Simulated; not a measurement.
# The cost of calculations on Sn3H6

Sn3H6 has 9 atoms, and is taken here as neutral and with spin multiplicity 1. A run at the CCSD(T)/def2-SVP level (108 basis functions) needed 9.0 s, on 4 threads of an Arm Neoverse V2, building on an earlier run. Every run below took under ten seconds.

Neighbour distances: Sn–Sn 2.87 to 3.32 Å, Sn–H 1.72 to 1.97 Å. Single points, run with an electronic-structure code. Settings: no search from other starts; core potential; started from an earlier run. Each one ran with 4 threads of an Arm Neoverse V2.

| Method | Basis | Energy (hartree) | Correlation energy (hartree) | HOMO–LUMO gap (eV) | Dipole (D) | Wall time | Notes |
| --- | --- | --- | --- | --- | --- | --- | --- |
| LDA | def2-TZVP (186 functions) | −645.42701 | – | 2.95 | – | 0.90 s |  |
| PBE-D4 | def2-TZVP (186 functions) | −646.47817 | – | 3.02 | 0.81 | 1.8 s | also forces |
| r²SCAN-D4 | def2-TZVP (186 functions) | −646.72661 | – | 3.35 | – | 3.2 s |  |
| HSE06-D4 | def2-TZVP (186 functions) | −646.49847 | – | 3.79 | – | 2.4 s |  |
| PBE0-D4 | def2-TZVP (186 functions) | −646.50418 | – | 4.51 | – | 2.6 s |  |
| CCSD(T) | def2-SVP (108 functions) | −643.88943 | −0.41285 | – | – | 9.0 s | 12 frozen orbitals |

No ratio to PBE-D4/def2-TZVP is drawn for the higher levels, since the runs differ in settings.

The CCSD(T)/def2-SVP run was launched with `dft run in.yaml --threads 4 --pin off --events-out ev --progress --plain --max-ram 3916MiB`.

Each time is the wall time of a single run on a shared host, where other jobs can slow it. The program was a development build of December 2026, and later builds may differ in speed. Results belong to these settings; their convergence is not shown here.
